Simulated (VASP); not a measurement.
# Li3Dy at 2 levels of theory: results, times and hardware

The system is a crystal of composition Li3Dy. A run at the r²SCAN level (4 atoms, 12×12×12 k mesh) took 14 min in VASP, with 1 MPI rank on an AMD EPYC 9R45 (Zen 5).

Starting cell: 4 atoms, space group Fm-3m, edges of 5.057 Å, angles of 60°, 22.87 Å³ per atom. Relaxation of cell and atoms, run with VASP 6.6.1. Settings: plane waves to 750 eV with PAW (Dy_3, Li_sv); a 12×12×12 k mesh; no spin polarisation. PBE took 2.9 min with 1 MPI rank on an AMD EPYC 9R45 (Zen 5). Result: relaxed volume 23.01 Å³/atom, no gap.

Another cell: 4 atoms, space group Fm-3m, edges of 5.084 Å, angles of 60°, 23.23 Å³ per atom. Single point, run with VASP 6.6.1. Settings: plane waves to 830 eV with PAW (Dy_3, Li_sv); a 12×12×12 k mesh; no spin polarisation. r²SCAN took 14 min with 1 MPI rank on an AMD EPYC 9R45 (Zen 5). Result: no gap, pressure 0.1 GPa.

The time of r²SCAN includes a first step with PBE, which took 89 s.

Each step of the r²SCAN run was launched with `mpirun -np 1 vasp_std > vasp.out`.

Each time is the wall time of a single run on a host shared with other jobs, which makes it rough. The results hold for the settings shown, and need not be converged.
